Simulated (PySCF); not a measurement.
# C4H5NO at 2 levels of theory: results, times and hardware

C4H5NO (SMILES N#CCCC=O) has 11 atoms, and is taken here as neutral and with spin multiplicity 1. A TDDFT calculation at the PBE0/def2-SVPD level (163 basis functions) finished in 11 s in PySCF, on 1 thread of an Arm Neoverse V2.

Neighbour distances: C–O 1.20 Å, C–N 1.14 Å, C–C 1.44 to 1.53 Å, C–H 1.09 to 1.11 Å. TDDFT calculations with polarisability, run with PySCF 2.14.0 (with in-house routines). Settings: density fitting. Each one ran with 1 thread of an Arm Neoverse V2.

| Method | Basis | Lowest singlet excitation (eV) | HOMO–LUMO gap (eV) | Wall time | Notes |
| --- | --- | --- | --- | --- | --- |
| BLYP | 6-31++G** (138 functions) | 4.35 | 4.16 | 6.3 s | 1 singlet; continuum solvent, benzene |
| PBE0 | def2-SVPD (163 functions) | 4.42 | 6.83 | 11 s | 6 singlets and 2 triplets |

No ratio is drawn from the two times, since the runs differ in settings.

Times are wall-clock times, each measured once on a host shared with other jobs, which makes it rough. Results belong to these settings; their convergence is not shown here.
